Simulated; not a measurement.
Timings for Sr4Se4: PBE, PBE0 and more

Sr4Se4 has 8 atoms, and is taken here with a charge of −1 and with spin multiplicity 2. A run at the PBE0-D4/def2-TZVP level (324 basis functions) took 80 s, on 4 threads of an Arm Neoverse V1.

Neighbour distances: Sr–Sr 3.96 Å, Sr–Se 2.95 Å. Single points, run with an electronic-structure code. Settings: def2-TZVP (324 functions); unrestricted; no search from other starts; core potential. Each one ran with 4 threads of an Arm Neoverse V1.

Method     Energy (hartree)  Wall time  Notes
PBE-D4     −9728.25452       32 s       started from an earlier run
r²SCAN-D4  −9729.71517       3.9 min    started from an earlier run
PBE0-D4    −9728.54260       80 s

No ratio to PBE-D4 is drawn for r²SCAN-D4 or PBE0-D4, because of different settings or a start from an earlier run. The highest filled level lies above zero in at least one run, where the extra charge is then held only by the finite basis.

The PBE0-D4 run was launched with:
    dft run in.yaml --threads 4 --pin off --events-out ev --progress --plain --max-ram 6963MiB

Each time is the wall time of a single run on a host shared with other jobs, which makes it rough. The program was a development build of December 2026, and later builds may differ in speed. Results belong to these settings; their convergence is not shown here.
